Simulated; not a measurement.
# How long does r²SCAN take for C3H7ClOSi?

C3H7ClOSi (SMILES CC(=CCl)O[SiH3]) has 13 atoms, and is taken here as neutral and with spin multiplicity 1. A run at the r²SCAN-D4/def2-SVP level (127 basis functions) took 2.9 s, on 2 threads of an Intel Xeon at 2.7 GHz. Every run below took under ten seconds.

Neighbour distances include: C–Cl 1.72 Å, Si–O 1.63 Å, C–O 1.35 Å, C–C 1.33 to 1.49 Å. Single points, computed with an electronic-structure code. Hardware for each run: 2 threads of an Intel Xeon at 2.7 GHz.
- r²SCAN-D4 (def2-SVP, 127 functions; no search from other starts): 2.9 s; energy −942.89877 hartree
- HF (STO-3G, 45 functions): 0.53 s; energy −930.29564 hartree

No ratio is drawn from the two times, since the runs differ in settings.

The r²SCAN-D4/def2-SVP run was launched with `dft run input.yaml --threads 2 --pin off --max-ram 4350MiB --events-out events.jsonl --progress --plain --runs-dir runs`.

Times are wall-clock times, each measured once on a shared host, where other jobs can slow it. The program was a development build of December 2026, and later builds may differ in speed. Unless noted, its times include a search for a lower state from other starts. The results hold for the settings shown, and need not be converged.
